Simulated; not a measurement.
# Timings for C3H6O2S: HF and r²SCAN

C3H6O2S (SMILES O=S1CCCO1) has 12 atoms, and is taken here as neutral and with spin multiplicity 1. A run at the r²SCAN-D4/def2-SVP level (118 basis functions) finished in 2.7 s, on 2 threads of an Intel Xeon Platinum 8259CL (Cascade Lake). Every run below took under ten seconds.

Neighbour distances include: S–O 1.45 to 1.67 Å, C–S 1.87 Å, C–O 1.41 Å, C–C 1.51 to 1.53 Å. Single points, run with an electronic-structure code. Each run used 2 threads of an Intel Xeon Platinum 8259CL (Cascade Lake).
- r²SCAN-D4 (def2-SVP, 118 functions; no search from other starts): 2.7 s; energy −666.01441 hartree
- HF (STO-3G, 40 functions): 0.36 s; energy −656.39656 hartree

No cost ratio is given, since the runs differ in settings.

The r²SCAN-D4/def2-SVP run was launched with `dft run input.yaml --threads 2 --pin off --max-ram 4350MiB --events-out events.jsonl --progress --plain --runs-dir runs`.

Times are wall-clock times, each measured once on a shared host, where other jobs can slow it. The program was a development build of December 2026, and later builds may differ in speed. Unless noted, its times include a search for a lower state from other starts. The results hold for the settings shown, and need not be converged.
